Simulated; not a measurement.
# CsI at 6 levels of theory: results, times and hardware

The system is a crystal of composition CsI. A run at the G₀W₀@r²SCAN level (4 atoms, 2×2×2 k mesh) needed 11 min, on 2 threads of an Arm Neoverse V2.

Cell: 4 atoms, space group Fm-3m, edges of 5.509, 7.786 and 5.501 Å, angles of 90°, 58.99 Å³ per atom. Single points, run with an electronic-structure code. Settings: no spin polarisation.

| Method | Basis | k mesh | Gap (eV) | Pressure (GPa) | Wall time | Hardware | Notes |
| --- | --- | --- | --- | --- | --- | --- | --- |
| PBE | PAW, 420 eV | 4×2×4 | 3.92 | 0.3 | 4.4 s | 4 threads, Arm Neoverse N1 | also forces and stress |
| r²SCAN | PAW, 500 eV | 4×4×4 | 4.48 | 0.0 | 16 s | 2 threads, Arm Neoverse V1 | also forces and stress |
| HSE06 | PAW, 420 eV | 2×2×2 | 4.88 | 0.2 | 51 s | 4 threads, Arm Neoverse N1 | also forces and stress |
| PBE0 | PAW, 420 eV | 4×2×4 | 5.59 | 0.1 | 6.2 min | 2 threads, AMD EPYC 7R43 (Zen 3) | also forces, stress and bands on a path |
| G₀W₀@r²SCAN | PAW, 500 eV | 2×2×2 | 6.30 | – | 11 min | 2 threads, Arm Neoverse V2 | 887 empty bands; screening to 140 eV; contour deformation |

No ratio to PBE is drawn for the higher levels, since the runs differ in hardware or settings. From PBE to PBE0 the gap goes from 3.92 to 5.59 eV. The 6.30 eV of G₀W₀@r²SCAN is a quasiparticle gap; its starting point has 4.47 eV.

Starting cell: 4 atoms, edges of 5.561, 7.862 and 5.544 Å, angles of 90°, 60.60 Å³ per atom. Relaxations of cell and atoms, computed with an electronic-structure code. Settings: a 4×4×4 k mesh; no spin polarisation. Hardware for each run: 2 threads of an AMD EPYC 7R43 (Zen 3).

| Method | Basis | Relaxed volume (Å³/atom) | Gap (eV) | Wall time |
| --- | --- | --- | --- | --- |
| PBEsol | PAW, 420 eV | 55.70 | 3.91 | 31 s |
| r²SCAN | PAW, 500 eV | 58.99 | 4.48 | 66 s |

No cost ratio is given, since the runs differ in settings.

The G₀W₀@r²SCAN run was launched with `dft run input.yaml --threads 2 --pin off --max-ram 3686MiB --backend cpu --events-out ev --progress --plain --runs-dir out`.

Each time is the wall time of a single run on a host shared with other jobs, which makes it rough. The program was a development build of December 2026, and later builds may differ in speed. Gaps are read on the k mesh, which can miss the band edges. The results hold for the settings shown, and need not be converged.
